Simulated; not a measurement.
# How long does CCSD(T) take for C6H8O?

C6H8O (SMILES CC(O)=C1C=CC1) has 15 atoms, and is taken here as neutral and with spin multiplicity 1. A run at the CCSD(T)/def2-SVP level (138 basis functions) finished in 68 s, on 2 threads of an Intel Xeon at 2.5 GHz (Skylake/Cascade Lake). Every run below took under five minutes.

Neighbour distances: C–O 1.36 Å, C–C 1.35 to 1.54 Å, O–H 0.97 Å, C–H 1.09 to 1.11 Å. Single points, computed with an electronic-structure code. Each one ran with 2 threads of an Intel Xeon at 2.5 GHz (Skylake/Cascade Lake).

| Method | Basis | Energy (hartree) | Correlation energy (hartree) | Wall time | Notes |
| --- | --- | --- | --- | --- | --- |
| MP2 | def2-TZVPP (329 functions) | −307.97626 | −1.21306 | 35 s | 7 frozen orbitals |
| CCSD(T) | def2-SVP (138 functions) | −307.50223 | −1.08441 | 68 s | 7 frozen orbitals |

No cost ratio is given, since the runs differ in settings.

Another geometry was used too. Neighbour distances: C–O 1.37 Å, C–C 1.33 to 1.53 Å, O–H 0.96 Å, C–H 1.07 to 1.09 Å. Single point, run with an electronic-structure code. Settings: def2-SVP (138 functions); no search from other starts. r²SCAN-D4 took 5.1 s on 2 threads of an Intel Xeon at 2.5 GHz (Skylake/Cascade Lake). Result: energy −308.19388 hartree, HOMO–LUMO gap 4.04 eV.

The CCSD(T)/def2-SVP run was launched with `dft run input.yaml --threads 2 --pin off --max-ram 5220MiB --events-out events.jsonl --progress --plain --runs-dir runs`.

Times are wall-clock times, each measured once on a host shared with other jobs, which makes it rough. The program was a development build of December 2026, and later builds may differ in speed. Unless noted, its times include a search for a lower state from other starts. The results hold for the settings shown, and need not be converged.
